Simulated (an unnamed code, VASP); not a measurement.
How long does HSE06 take for GeO2?

The system is a crystal of composition GeO2. A run at the HSE06 level (9 atoms, 4×4×4 k mesh) finished in 58 s in the unnamed code, on one NVIDIA H100 GPU and 2 threads of an AMD EPYC 7R13 (Zen 3).

Cell: 9 atoms, space group P3_221, edges of 4.976, 4.976 and 5.671 Å, angles of 90°, 90° and 120°, 13.51 Å³ per atom. Single points with forces and stress, computed with the unnamed code. Settings: no spin polarisation.

Method  Basis        k mesh  Gap (eV)  Pressure (GPa)  Largest force (eV/Å)  Wall time  Hardware
PBE     PAW, 420 eV  6×6×4   3.54      6.2             0.400                 1.8 s      8 threads, Intel Xeon Platinum 8488C (Sapphire Rapids)
r²SCAN  PAW, 500 eV  6×6×4   4.17      −0.7            0.078                 5.5 s      4 threads, Intel Xeon Platinum 8488C (Sapphire Rapids)
HSE06   PAW, 420 eV  4×4×4   5.42      −0.7            0.229                 58 s       1 × NVIDIA H100 + 2 threads, AMD EPYC 7R13 (Zen 3)

No ratio to PBE is drawn for r²SCAN or HSE06, since the runs differ in hardware and settings.

The starting cell is the same as above. Relaxations of cell and atoms, run with VASP 6.6.1. Settings: plane waves to 600 eV with PAW (Ge_d, O); a 6×6×4 k mesh; no spin polarisation. Hardware for each run: 1 MPI rank on an Intel Xeon 6975P-C (Granite Rapids).

Method        Relaxed volume (Å³/atom)  Gap (eV)
LDA           12.88                     3.42
r²SCAN+rVV10  13.11                     4.07

The cell relaxes to 13.11 Å³ per atom with r²SCAN+rVV10, against 12.88 with LDA.

The r²SCAN+rVV10 run was launched with:
    mpirun -np 1 vasp_std > vasp.out

Each time is the wall time of a single run on a host shared with other jobs, which makes it rough. Other jobs may have used the GPU too. The times of the unnamed code are those of a development build of December 2026. Gaps are read on the k mesh, which can miss the band edges. The results hold for the settings shown, and need not be converged.
